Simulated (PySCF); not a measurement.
# What CAM-B3LYP and PBE0 cost for CH7PS

CH7PS (SMILES CS.P) has 10 atoms, and is taken here as neutral and with spin multiplicity 1. An NMR calculation at the PBE0/pcSseg-2 level (220 basis functions) needed 25 s in PySCF, on 1 thread of an Arm Neoverse V2. Every run below took under a minute.

Neighbour distances: C–S 1.81 Å, S–H 1.35 Å, P–H 1.43 Å, C–H 1.10 Å. No bond of normal length joins CH4S and PH3, which come within 3.02 Å. TDDFT calculation with polarisability, run with PySCF 2.14.0 (with in-house routines). Settings: def2-SVPD (127 functions); density fitting. CAM-B3LYP (6 singlets and 2 triplets) took 12 s on 1 thread of an Arm Neoverse V2. Result: lowest singlet excitation 5.51 eV, HOMO–LUMO gap 9.14 eV.

The geometry is the same as above. NMR calculation with field gradients, computed with PySCF 2.14.0 (with in-house routines). Settings: pcSseg-2 (220 functions); density fitting. PBE0 took 25 s on 1 thread of an Arm Neoverse V2. Result: mean C shielding 171.6 ppm, mean H shielding 29.24 ppm, HOMO–LUMO gap 6.95 eV.

Each time is the wall time of a single run on a shared host, where other jobs can slow it. The results hold for the settings shown, and need not be converged.
